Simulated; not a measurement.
# C3H10OZr at 2 levels of theory: results, times and hardware

C3H10OZr has 15 atoms, and is taken here with a charge of −1 and with spin multiplicity 2. A run at the BCCD(T)/def2-mTZVPP level (164 basis functions) finished in 24 s, on one NVIDIA H100 GPU and 2 threads of an AMD EPYC 7R13 (Zen 3). Every run below took under five minutes.

Neighbour distances: Zr–O 1.91 Å, Zr–C 2.23 Å, O–H 0.95 Å, C–H 1.09 to 1.10 Å. Single point with forces, computed with an electronic-structure code. Settings: ANO-RCC-VTZP (328 functions); restricted open-shell. r²SCANh-D3(BJ)-ATM took 2.0 min on one NVIDIA H100 GPU and 2 threads of an AMD EPYC 7R13 (Zen 3). Result: energy −3794.00092 hartree.

Another geometry was used too. Neighbour distances: Zr–O 1.62 Å, Zr–C 2.05 to 2.59 Å, O–H 1.12 Å, C–H 0.78 to 1.31 Å. No bond of normal length joins C3H9OZr and H, which come within 1.44 Å. The geometry need not be a minimum. Single point, computed with an electronic-structure code. Settings: def2-mTZVPP (164 functions); restricted open-shell; core potential. BCCD(T) (4 frozen orbitals) took 24 s on one NVIDIA H100 GPU and 2 threads of an AMD EPYC 7R13 (Zen 3). Result: energy −241.57963 hartree, correlation energy −1.05907 hartree.

The BCCD(T)/def2-mTZVPP run was launched with `dft run in.yaml --threads 2 --pin off --events-out ev --progress --plain --max-ram 32768MiB --backend cuda --devices 0, --max-vram 18GiB`.

Each time is the wall time of a single run on a shared host, where other jobs can slow it. Other jobs may have used the GPU too. The times of the program are those of a development build of December 2026. Unless noted, its times include a search for a lower state from other starts. Results belong to these settings; their convergence is not shown here.
